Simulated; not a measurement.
# The cost of calculations on Ba2ZnO3

The system is a crystal of composition Ba2ZnO3. A run at the r²SCAN level (6 atoms, 10×10×10 k mesh) finished in 30 s, on 2 threads of an Arm Neoverse V2.

Cell: 6 atoms, space group I4/mmm, edges of 8.043 Å, angles of 152.4°, 152.4° and 39.4°, 18.57 Å³ per atom. Single points with forces, stress and bands on a path, run with an electronic-structure code. Settings: a 10×10×10 k mesh; no spin polarisation. Hardware for each run: 2 threads of an Arm Neoverse V2.

| Method | Basis | Gap (eV) | Pressure (GPa) | Largest force (eV/Å) | Wall time |
| --- | --- | --- | --- | --- | --- |
| PBE | PAW, 420 eV | 2.16 | 2.0 | 0.265 | 12 s |
| r²SCAN | PAW, 500 eV | 2.65 | 0.0 | 0.004 | 30 s |

No ratio is drawn from the two times, since the runs differ in settings.

The r²SCAN run was launched with `dft run input.yaml --threads 2 --pin off --max-ram 3686MiB --backend cpu --events-out ev --progress --plain --runs-dir out`.

Times are wall-clock times, each measured once on a host shared with other jobs, which makes it rough. The times of the program are those of a development build of December 2026. Gaps are read on the k mesh, which can miss the band edges. Results belong to these settings; their convergence is not shown here.
